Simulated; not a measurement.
# C2H3CuOSe at 8 levels of theory: results, times and hardware

C2H3CuOSe has 8 atoms, and is taken here as neutral and with spin multiplicity 1. A run at the CCSD(T)/def2-TZVP level (204 basis functions) took 2.2 min, on 4 threads of an Arm Neoverse V2, building on an earlier run. Every run below took under five minutes.

Neighbour distances include: Cu–Se 2.24 Å, C–Se 1.98 Å, Cu–C 1.79 Å, C–O 1.14 Å. Single points, computed with an electronic-structure code. Settings: no search from other starts. Each run used 4 threads of an Arm Neoverse V2.

| Method | Basis | Energy (hartree) | Correlation energy (hartree) | HOMO–LUMO gap (eV) | Wall time | Notes |
| --- | --- | --- | --- | --- | --- | --- |
| PBE-D4 | def2-TZVP (204 functions) | −4194.66708 | – | 1.68 | 2.2 s | started from an earlier run |
| r²SCAN-D4 | def2-TZVP (204 functions) | −4195.33536 | – | 1.97 | 4.6 s | started from an earlier run |
| HF | 6-31G (87 functions) | −4190.40864 | – | 8.31 | 0.65 s |  |
| B3LYP-D4 | 6-31G (87 functions) | −4194.72720 | – | 3.10 | 1.4 s |  |
| LC-ωPBE | def2-TZVP (204 functions) | −4194.78653 | – | 7.99 | 2.9 s | started from an earlier run |
| PBE0-D4 | def2-TZVP (204 functions) | −4194.72842 | – | 3.32 | 3.8 s | started from an earlier run |
| RPA@PBE | def2-TZVP (204 functions) | −4192.92396 | −1.82295 | – | 4.9 s | 21 frozen orbitals; started from an earlier run |
| CCSD(T) | def2-TZVP (204 functions) | −4192.49237 | −1.28127 | – | 2.2 min | 21 frozen orbitals; started from an earlier run |

No ratio to PBE-D4/def2-TZVP is drawn for the higher levels, because of different settings or a start from an earlier run.

The CCSD(T)/def2-TZVP run was launched with `dft run in.yaml --threads 4 --pin off --events-out ev --progress --plain --max-ram 4787MiB`.

Each time is the wall time of a single run on a host shared with other jobs, which makes it rough. The program was a development build of December 2026, and later builds may differ in speed. The results hold for the settings shown, and need not be converged.
